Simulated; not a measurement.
# How long does r²SCAN take for NaBF4?

The system is a crystal of composition NaBF4. A relaxation of cell and atoms at the r²SCAN+rVV10 level (6 atoms, 6×6×8 k mesh) finished in 2.4 min, on 2 threads of an Arm Neoverse N1.

Starting cell: 6 atoms, space group Cmmm, edges of 4.668, 4.668 and 2.789 Å, angles of 90°, 90° and 94.1°, 10.10 Å³ per atom. Relaxation of cell and atoms, computed with an electronic-structure code. Further output: fields on a grid. Settings: plane waves to 500 eV with PAW; a 6×6×8 k mesh; no spin polarisation. r²SCAN+rVV10 took 2.4 min on 2 threads of an Arm Neoverse N1. Result: relaxed volume 9.82 Å³/atom, gap 7.73 eV.

Starting cell: 6 atoms, space group P1, edges of 4.652, 4.732 and 2.805 Å, angles of 89.6°, 89.2° and 95.6°, 10.24 Å³ per atom. Relaxation of cell and atoms, run with an electronic-structure code. Settings: plane waves to 420 eV with PAW; a 4×4×6 k mesh; no spin polarisation. PBEsol took 4.1 min on 2 threads of an Arm Neoverse N1. Result: relaxed volume 12.11 Å³/atom, gap 7.62 eV.

The r²SCAN+rVV10 run was launched with `dft run input.yaml --threads 2 --pin off --max-ram 2211MiB --backend cpu --events-out ev --progress --plain --runs-dir out`.

Times are wall-clock times, each measured once on a shared host, where other jobs can slow it. The times of the program are those of a development build of December 2026. Gaps are read on the k mesh, which can miss the band edges. Results belong to these settings; their convergence is not shown here.
